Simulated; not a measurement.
# Timings for AuAs2: PBEsol and r²SCAN

The system is a crystal of composition AuAs2. A relaxation of cell and atoms at the r²SCAN level (3 atoms, 12×12×12 k mesh) finished in 1.9 min, on 1 thread of an Arm Neoverse V1.

Starting cell: 3 atoms, space group Fm-3m, edges of 4.516 Å, angles of 60°, 21.70 Å³ per atom. Relaxation of cell and atoms, run with an electronic-structure code. Further output: fields on a grid. Settings: plane waves to 500 eV with PAW; a 12×12×12 k mesh; no spin polarisation. r²SCAN took 1.9 min on 1 thread of an Arm Neoverse V1. Result: relaxed volume 21.11 Å³/atom, no gap.

Starting cell: 3 atoms, space group Fm-3m, edges of 4.475 Å, angles of 60°, 21.12 Å³ per atom. Relaxation of cell and atoms, run with an electronic-structure code. Settings: plane waves to 420 eV with PAW; a 12×12×12 k mesh; no spin polarisation. PBEsol took 42 s on 1 thread of an Arm Neoverse V1. Result: relaxed volume 20.61 Å³/atom, no gap.

The r²SCAN run was launched with `dft run input.yaml --threads 1 --pin off --max-ram 2560MiB --backend cpu --events-out ev --progress --plain --runs-dir out`.

Times are wall-clock times, each measured once on a host shared with other jobs, which makes it rough. The times of the program are those of a development build of December 2026. Results belong to these settings; their convergence is not shown here.
